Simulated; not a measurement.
# The cost of calculations on CH3AlFGe

CH3AlFGe has 7 atoms, and is taken here with a charge of −1 and with spin multiplicity 3, which need not be its ground state. A run at the r²SCAN-D4/def2-SVPD level (129 basis functions) needed 7.2 s, on 2 threads of an AMD EPYC 7R43 (Zen 3).

Neighbour distances include: Al–Ge 2.89 Å, Ge–C 1.93 Å, Al–F 1.70 Å, Al–C 2.01 Å. Single points, computed with an electronic-structure code. Settings: unrestricted. Hardware for each run: 2 threads of an AMD EPYC 7R43 (Zen 3).

| Method | Basis | Energy (hartree) | Wall time | Notes |
| --- | --- | --- | --- | --- |
| r²SCAN-D4 | def2-SVPD (129 functions) | −2458.67480 | 7.2 s | no search from other starts |
| HF | STO-3G (40 functions) | −2427.71999 | 1.9 s |  |

No ratio is drawn from the two times, since the runs differ in settings.

The r²SCAN-D4/def2-SVPD run was launched with `dft run input.yaml --threads 2 --pin off --max-ram 4350MiB --events-out events.jsonl --progress --plain --runs-dir runs`.

Times are wall-clock times, each measured once on a shared host, where other jobs can slow it. The program was a development build of December 2026, and later builds may differ in speed. Unless noted, its times include a search for a lower state from other starts. The results hold for the settings shown, and need not be converged.
